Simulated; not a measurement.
# How long does PBE0 take for B4Cl4?

B4Cl4 has 8 atoms, and is taken here with a charge of +1 and with spin multiplicity 2. A run at the PBE0-D4/def2-SVP level (128 basis functions) took 1.7 min, on 1 thread of an Arm Neoverse V2. Every run below took under five minutes.

Neighbour distances: B–Cl 1.73 Å, B–B 1.69 Å. Single point with forces, run with an electronic-structure code. Settings: def2-SVP (128 functions); unrestricted. PBE0-D4 took 1.7 min on 1 thread of an Arm Neoverse V2. Result: energy −1938.59198 hartree.

Another geometry was used too. Neighbour distances: B–Cl 1.74 Å, B–B 1.70 Å. Single point with forces, computed with an electronic-structure code. Settings: def2-SVP (128 functions); unrestricted. PBE-D4 took 32 s on 1 thread of an Intel Xeon 6975P-C (Granite Rapids). Result: energy −1938.44910 hartree.

The PBE0-D4 run was launched with `dft run input.yaml --threads 1 --pin off --max-ram 2560MiB --backend cpu --events-out ev --progress --plain --runs-dir out`.

Each time is the wall time of a single run on a shared host, where other jobs can slow it. The times of the program are those of a development build of December 2026. Unless noted, its times include a search for a lower state from other starts. The results hold for the settings shown, and need not be converged.
